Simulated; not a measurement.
# Timings for W2Ga5: PBE and r²SCAN

The system is a crystal of composition W2Ga5. A run at the r²SCAN level (14 atoms, 4×4×12 k mesh) took 6.2 min, on 1 thread of an Arm Neoverse V2, building on an earlier run.

Starting cell: 14 atoms, space group P4/mbm, edges of 9.180, 9.180 and 2.735 Å, angles of 90°, 16.46 Å³ per atom. Relaxation of cell and atoms, computed with an electronic-structure code. Settings: plane waves to 420 eV with PAW; a 4×4×14 k mesh; no spin polarisation. PBE took 8.7 min on 1 thread of an Arm Neoverse V1. Result: relaxed volume 16.37 Å³/atom, no gap.

Another cell: 14 atoms, space group P4/mbm, edges of 8.995, 8.995 and 2.701 Å, angles of 90°, 15.61 Å³ per atom. Single point with forces, stress, bands on a path, DOS, Bader charges, populations and fields on a grid, run with an electronic-structure code. Settings: plane waves to 500 eV with PAW; a 4×4×12 k mesh; no spin polarisation; started from an earlier run. r²SCAN took 6.2 min on 1 thread of an Arm Neoverse V2. Result: no gap, pressure 3.8 GPa, largest force 0.303 eV/Å.

The r²SCAN run was launched with `dft run input.yaml --threads 1 --pin off --max-ram 2560MiB --backend cpu --events-out ev --progress --plain --runs-dir out`.

Times are wall-clock times, each measured once on a shared host, where other jobs can slow it. The program was a development build of December 2026, and later builds may differ in speed. The results hold for the settings shown, and need not be converged.
